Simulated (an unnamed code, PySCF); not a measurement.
# The cost of calculations on C6H3F3

C6H3F3 (SMILES Fc1cccc(F)c1F) has 12 atoms, and is taken here as neutral and with spin multiplicity 1. A run at the RPA@PBE/def2-TZVPP level (321 basis functions) needed 15 s in the unnamed code, on 4 threads of an Arm Neoverse V2.

Neighbour distances: C–F 1.33 Å, C–C 1.38 to 1.39 Å, C–H 1.08 Å. Single points, run with the unnamed code. Each run used 4 threads of an Arm Neoverse V2.

| Method | Basis | Energy (hartree) | Correlation energy (hartree) | HOMO–LUMO gap (eV) | Dipole (D) | Wall time | Notes |
| --- | --- | --- | --- | --- | --- | --- | --- |
| LDA | def2-TZVPP (321 functions) | −526.18551 | – | 4.93 | – | 2.4 s |  |
| BLYP-D4 | def2-TZVPP (321 functions) | −530.08812 | – | 4.95 | – | 4.3 s |  |
| B97M-V | def2-TZVPP (321 functions) | −530.07754 | – | 5.45 | – | 18 s |  |
| r²SCAN-D4 | def2-TZVPP (321 functions) | −529.92073 | – | 5.36 | 2.54 | 10 s | also forces |
| HSE06-D4 | def2-TZVPP (321 functions) | −529.59722 | – | 6.22 | – | 7.0 s |  |
| PBE0-D4 | def2-TZVPP (321 functions) | −529.62205 | – | 6.99 | – | 6.5 s |  |
| ωB97X-V | def2-TZVPP (321 functions) | −530.00018 | – | 11.29 | – | 15 s |  |
| B2PLYP | def2-TZVPP (321 functions) | −529.80986 | – | – | – | 16 s | 9 frozen orbitals |
| MP2 | def2-TZVPP (321 functions) | −529.11951 | −1.65984 | – | – | 12 s | 9 frozen orbitals |
| RPA@PBE | def2-TZVPP (321 functions) | −529.89192 | −2.52654 | – | – | 15 s | 9 frozen orbitals |
| CCSD(T) | def2-SVP (141 functions) | −528.21282 | −1.38422 | – | – | 44 s | 9 frozen orbitals |

On like hardware and at like settings, B2PLYP/def2-TZVPP took about 6.6 times as long as LDA/def2-TZVPP, MP2/def2-TZVPP about 4.9 times and RPA@PBE/def2-TZVPP about 6.1 times. No ratio to LDA/def2-TZVPP is drawn for r²SCAN-D4/def2-TZVPP or CCSD(T)/def2-SVP, since the runs differ in settings.

Neighbour distances: C–F 1.33 Å, C–C 1.38 to 1.39 Å, C–H 1.08 Å. NMR calculations, computed with PySCF 2.14.0 (with in-house routines). Settings: pcSseg-2 (366 functions); density fitting. Each one ran with 1 thread of an Intel Xeon Platinum 8488C (Sapphire Rapids).

| Method | Mean C shielding (ppm) | Mean H shielding (ppm) | HOMO–LUMO gap (eV) |
| --- | --- | --- | --- |
| KT3 | 51.2 | 24.73 | 5.05 |
| ωB97X-D | 42.2 | 24.41 | 10.51 |

With matching settings and hardware, ωB97X-D took about as long as KT3.

The RPA@PBE/def2-TZVPP run was launched with `dft run in.yaml --threads 4 --pin off --events-out ev --progress --plain --max-ram 11315MiB`.

Times are wall-clock times, each measured once on a shared host, where other jobs can slow it. The times of the unnamed code are those of a development build of December 2026. Unless noted, its times include a search for a lower state from other starts. Results belong to these settings; their convergence is not shown here.
